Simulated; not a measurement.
The cost of calculations on RuCl

RuCl has 2 atoms, and is taken here as neutral and with spin multiplicity 4, which need not be its ground state. A run at the RPA@PBE/def2-SVP level (49 basis functions) took 57 s, on 1 thread of an Arm Neoverse V2. Every run below took under five minutes.

Neighbour distances: Ru–Cl 2.28 Å. Single points, run with an electronic-structure code. Settings: def2-SVP (49 functions); unrestricted; core potential. Each one ran with 1 thread of an Arm Neoverse V2.

Method   Energy (hartree)  Correlation energy (hartree)  Wall time  Notes
PBE      −554.72743        –                             69 s
revPBE   −554.87263        –                             27 s
r²SCAN   −554.90737        –                             97 s
HF       −553.49763        –                             4.3 s
B3LYP    −554.94674        –                             24 s
PBE0     −554.73770        –                             12 s
ωB97M-V  −554.79262        –                             40 s
B2PLYP   −554.54415        –                             29 s       9 frozen orbitals
RPA@PBE  −553.90824        −0.45843                      57 s       9 frozen orbitals

No ratio to PBE is drawn for the higher levels, because of searches for a lower state.

The RPA@PBE run was launched with:
    dft run in.yaml --threads 1 --pin off --events-out ev --progress --plain --max-ram 2393MiB

Each time is the wall time of a single run on a host shared with other jobs, which makes it rough. The times of the program are those of a development build of December 2026. Unless noted, its times include a search for a lower state from other starts. The results hold for the settings shown, and need not be converged.
